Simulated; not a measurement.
# C3H4AlGa: results and run times by method

C3H4AlGa has 9 atoms, and is taken here as neutral and with spin multiplicity 1. A run at the CCSD(T)/def2-SVP level (112 basis functions) finished in 19 s, on 2 threads of an Intel Xeon at 2.5 GHz (Skylake/Cascade Lake). Every run below took under a minute.

Neighbour distances include: Ga–C 2.03 Å, Al–C 1.92 to 1.95 Å, C–C 1.24 Å, Al–H 1.58 Å. Single points, computed with an electronic-structure code. Hardware for each run: 2 threads of an Intel Xeon at 2.5 GHz (Skylake/Cascade Lake).

| Method | Basis | Energy (hartree) | Correlation energy (hartree) | HOMO–LUMO gap (eV) | Dipole (D) | Wall time | Notes |
| --- | --- | --- | --- | --- | --- | --- | --- |
| PBE0 | def2-TZVPD (244 functions) | −2283.48719 | – | 4.64 | 0.61 | 21 s | also forces |
| MP2 | def2-TZVPP (239 functions) | −2281.85611 | −0.74251 | – | – | 21 s | 17 frozen orbitals |
| CCSD(T) | def2-SVP (112 functions) | −2281.34371 | −0.69435 | – | – | 19 s | 17 frozen orbitals |

No ratio to PBE0/def2-TZVPD is drawn for MP2/def2-TZVPP or CCSD(T)/def2-SVP, since the runs differ in settings.

Another geometry was used too. Neighbour distances include: Ga–C 2.11 Å, Al–C 1.94 to 2.00 Å, C–C 1.24 Å, Al–H 1.56 Å. Single point, computed with an electronic-structure code. Settings: def2-SVP (112 functions); no search from other starts. r²SCAN-D4 took 8.4 s on 2 threads of an Intel Xeon at 2.5 GHz (Skylake/Cascade Lake). Result: energy −2283.42836 hartree.

The CCSD(T)/def2-SVP run was launched with `dft run input.yaml --threads 2 --pin off --max-ram 4350MiB --events-out events.jsonl --progress --plain --runs-dir runs`.

Each time is the wall time of a single run on a host shared with other jobs, which makes it rough. The program was a development build of December 2026, and later builds may differ in speed. Unless noted, its times include a search for a lower state from other starts. The results hold for the settings shown, and need not be converged.
